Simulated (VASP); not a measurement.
# How long does r²SCAN take for Hf5N6?

The system is a slab of composition Hf5N6. A relaxation of the atoms at the r²SCAN level (11 atoms, 12×12×1 k mesh) took 3.3 h in VASP, with 1 MPI rank on an AMD EPYC (Zen 5).

Starting cell: 11 atoms, edges of 3.200, 3.200 and 28.064 Å, angles of 90°, 90° and 120°. Relaxation of the atoms, run with VASP 6.6.1. Settings: plane waves to 520 eV with PAW (Hf_pv, N); a 12×12×1 k mesh; no spin polarisation. r²SCAN took 3.3 h with 1 MPI rank on an AMD EPYC (Zen 5). Result: no gap.

The time of r²SCAN includes a first step with PBE, which took 9.6 min.

Another structure of this composition, at the start: 11 atoms, edges of 3.216, 3.216 and 28.128 Å, angles of 90°, 90° and 120°. Relaxation of the atoms, run with VASP 6.6.1. Settings: plane waves to 520 eV with PAW (Hf_pv, N); a 12×12×1 k mesh; no spin polarisation. PBE took 13 min with 4 MPI ranks on an AMD EPYC 9R45 (Zen 5). Result: no gap.

Each step of the r²SCAN run was launched with `mpirun -np 1 vasp_std > vasp.out`.

Times are wall-clock times, each measured once on a shared host, where other jobs can slow it. Results belong to these settings; their convergence is not shown here.
